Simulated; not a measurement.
# What HF and r²SCAN cost for SiPNH4F

SiPNH4F (SMILES FP[N][SiH3]) has 8 atoms, and is taken here as neutral and with spin multiplicity 2. A run at the r²SCAN-D4/def2-SVP level (84 basis functions) finished in 1.9 s, on 1 thread of an AMD EPYC 9R45 (Zen 5). Every run below took under ten seconds.

Neighbour distances include: P–F 1.65 Å, P–N 1.57 Å, Si–N 1.71 Å, P–H 1.42 Å. Single points, run with an electronic-structure code. Settings: unrestricted. Each one ran with 1 thread of an AMD EPYC 9R45 (Zen 5).

| Method | Basis | Energy (hartree) | Wall time | Notes |
| --- | --- | --- | --- | --- |
| r²SCAN-D4 | def2-SVP (84 functions) | −787.37981 | 1.9 s | no search from other starts |
| HF | STO-3G (32 functions) | −776.56905 | 0.28 s |  |

No cost ratio is given, since the runs differ in settings.

The r²SCAN-D4/def2-SVP run was launched with `dft run input.yaml --threads 1 --pin off --max-ram 2610MiB --events-out events.jsonl --progress --plain --runs-dir runs`.

Each time is the wall time of a single run on a host shared with other jobs, which makes it rough. The times of the program are those of a development build of December 2026. Unless noted, its times include a search for a lower state from other starts. The results hold for the settings shown, and need not be converged.
